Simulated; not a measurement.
# Timings for C3H8Si2: PBE, CCSD(T) and more

C3H8Si2 (SMILES [SiH3]C=C=C[SiH3]) has 13 atoms, and is taken here as neutral and with spin multiplicity 1. A run at the CCSD(T)/def2-TZVPP level (289 basis functions) needed 3.4 min, on 4 threads of an Arm Neoverse V1.

Neighbour distances: Si–C 1.86 Å, C–C 1.30 Å, Si–H 1.48 to 1.49 Å, C–H 1.09 Å. Single points, computed with an electronic-structure code. Each one ran with 4 threads of an Arm Neoverse V1.

| Method | Basis | Energy (hartree) | Correlation energy (hartree) | HOMO–LUMO gap (eV) | Dipole (D) | Wall time | Notes |
| --- | --- | --- | --- | --- | --- | --- | --- |
| PBE-D4 | def2-TZVPP (289 functions) | −697.65450 | – | 5.27 | 0.58 | 3.1 s | also forces |
| r²SCAN-D4 | def2-TZVPP (289 functions) | −697.98962 | – | 5.71 | 0.60 | 6.0 s | also forces |
| B3LYP-D4 | def2-TZVPP (289 functions) | −698.18741 | – | 6.93 | 0.58 | 6.5 s | also forces |
| PBE0-D4 | def2-TZVPP (289 functions) | −697.72692 | – | 7.34 | – | 3.7 s |  |
| ωB97X-V | def2-TZVPP (289 functions) | −697.98732 | – | 11.77 | – | 10 s |  |
| B2PLYP | def2-TZVPP (289 functions) | −697.76177 | – | – | – | 7.0 s | 13 frozen orbitals |
| MP2 | def2-QZVPP (551 functions) | −696.92995 | −0.76919 | – | – | 30 s | 13 frozen orbitals |
| CCSD(T) | def2-TZVPP (289 functions) | −696.95443 | −0.81676 | – | – | 3.4 min | 13 frozen orbitals |

With matching settings and hardware, r²SCAN-D4/def2-TZVPP took about 1.9 times as long as PBE-D4/def2-TZVPP, and B3LYP-D4/def2-TZVPP about 2.1 times. No ratio to PBE-D4/def2-TZVPP is drawn for the other higher levels, since the runs differ in settings.

The CCSD(T)/def2-TZVPP run was launched with `dft run in.yaml --threads 4 --pin off --events-out ev --progress --plain --max-ram 10444MiB`.

Each time is the wall time of a single run on a host shared with other jobs, which makes it rough. The program was a development build of December 2026, and later builds may differ in speed. Unless noted, its times include a search for a lower state from other starts. Results belong to these settings; their convergence is not shown here.
